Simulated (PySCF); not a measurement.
What KT3 and PBE0 cost for C3HF7

C3HF7 (SMILES FC(F)C(F)(F)C(F)(F)F) has 11 atoms, and is taken here as neutral and with spin multiplicity 1. An NMR calculation at the PBE0/pcSseg-2 level (374 basis functions) needed 74 s in PySCF, on 1 thread of an Arm Neoverse V2. Every run below took under five minutes.

Neighbour distances: C–F 1.33 to 1.34 Å, C–C 1.54 to 1.55 Å, C–H 1.10 Å. NMR calculations, run with PySCF 2.14.0 (with in-house routines). Settings: pcSseg-2 (374 functions); density fitting. Hardware for each run: 1 thread of an Arm Neoverse V2.

Method   Mean C shielding (ppm)  Mean H shielding (ppm)  HOMO–LUMO gap (eV)  Wall time  Notes
KT3      61.7                    25.61                   8.32                77 s
B97-2    63.7                    25.75                   10.65               71 s
PBE0     63.1                    25.64                   10.94               74 s       also field gradients and fields on a grid
ωB97X-D  63.1                    25.79                   14.66               91 s

At the same numerical settings on the same kind of machine, ωB97X-D took about 1.2 times as long as KT3. No ratio to KT3 is drawn for PBE0, since the runs differ in settings.

Each time is the wall time of a single run on a shared host, where other jobs can slow it. Results belong to these settings; their convergence is not shown here.
